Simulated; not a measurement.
# The cost of calculations on BSi2H

BSi2H has 4 atoms, and is taken here with a charge of +1 and with spin multiplicity 4, which need not be its ground state. A run at the CCSDT/STO-3G level (24 basis functions) took 1.6 s, on 1 thread of an Arm Neoverse V2. Every run below took under a minute.

Neighbour distances: B–Si 1.91 to 1.96 Å, Si–H 1.52 Å. Single points, computed with an electronic-structure code. Settings: unrestricted. Each one ran with 1 thread of an Arm Neoverse V2.

| Method | Basis | Energy (hartree) | Correlation energy (hartree) | Wall time | Notes |
| --- | --- | --- | --- | --- | --- |
| PBE | cc-pVDZ (55 functions) | −603.61370 | – | 8.5 s |  |
| B97M-V | cc-pVDZ (55 functions) | −603.81611 | – | 40 s |  |
| r²SCAN | cc-pVDZ (55 functions) | −603.86995 | – | 21 s |  |
| HF | cc-pVDZ (55 functions) | −602.69604 | – | 3.4 s |  |
| B3LYP | cc-pVDZ (55 functions) | −603.98488 | – | 3.1 s |  |
| HSE06 | cc-pVDZ (55 functions) | −603.64953 | – | 4.2 s |  |
| ωB97M-V | cc-pVDZ (55 functions) | −603.89079 | – | 14 s |  |
| B2PLYP | cc-pVDZ (55 functions) | −603.66128 | – | 4.8 s | 11 frozen orbitals |
| MP2 | 6-31G (37 functions) | −602.71217 | −0.10270 | 0.28 s | 11 frozen orbitals; no search from other starts |
| RPA@PBE | cc-pVDZ (55 functions) | −603.06456 | −0.41240 | 11 s | 11 frozen orbitals |
| CCSDT | STO-3G (24 functions) | −595.91762 | −0.14221 | 1.6 s | 11 frozen orbitals |

No ratio to PBE/cc-pVDZ is drawn for the higher levels, because of different settings or searches for a lower state. The T1 diagnostic reaches 0.093, so coupled cluster is less dependable here than usual.

The CCSDT/STO-3G run was launched with `dft run in.yaml --threads 1 --pin off --events-out ev --progress --plain --max-ram 2393MiB`.

Times are wall-clock times, each measured once on a shared host, where other jobs can slow it. The times of the program are those of a development build of December 2026. Unless noted, its times include a search for a lower state from other starts. Results belong to these settings; their convergence is not shown here.
